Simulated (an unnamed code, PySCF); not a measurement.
# C4H6GeS2 at 3 levels of theory: results, times and hardware

C4H6GeS2 (SMILES C#CC1C[S][GeH2][S]1) has 13 atoms, and is taken here as neutral and with spin multiplicity 1. A TDDFT calculation at the PBE0/def2-SVPD level (220 basis functions) finished in PySCF, on 1 thread of an Arm Neoverse N1.

Neighbour distances include: Ge–S 2.22 Å, C–S 1.83 to 1.87 Å, C–C 1.20 to 1.52 Å, Ge–H 1.52 Å. Single points, run with the unnamed code. Each run used 4 threads of an Arm Neoverse V1.

| Method | Basis | Energy (hartree) | Wall time | Notes |
| --- | --- | --- | --- | --- |
| r²SCAN-D4 | def2-SVP (154 functions) | −3028.61707 | 2.8 s | no search from other starts |
| HF | STO-3G (62 functions) | −2991.21790 | 0.32 s |  |

No cost ratio is given, since the runs differ in settings.

Another geometry was used too. Neighbour distances include: Ge–S 2.22 Å, C–S 1.84 to 1.86 Å, C–C 1.20 to 1.52 Å, Ge–H 1.52 Å. TDDFT calculation with polarisability and fields on a grid, run with PySCF 2.14.0 (with in-house routines). Settings: def2-SVPD (220 functions); density fitting; PBE0 (6 singlets and 2 triplets). Result: lowest singlet excitation 4.89 eV, HOMO–LUMO gap 6.25 eV.

The r²SCAN-D4/def2-SVP run was launched with `dft run input.yaml --threads 4 --pin off --max-ram 7830MiB --events-out events.jsonl --progress --plain --runs-dir runs`.

Times are wall-clock times, each measured once on a host shared with other jobs, which makes it rough. The times of the unnamed code are those of a development build of December 2026. Unless noted, its times include a search for a lower state from other starts. Results belong to these settings; their convergence is not shown here.
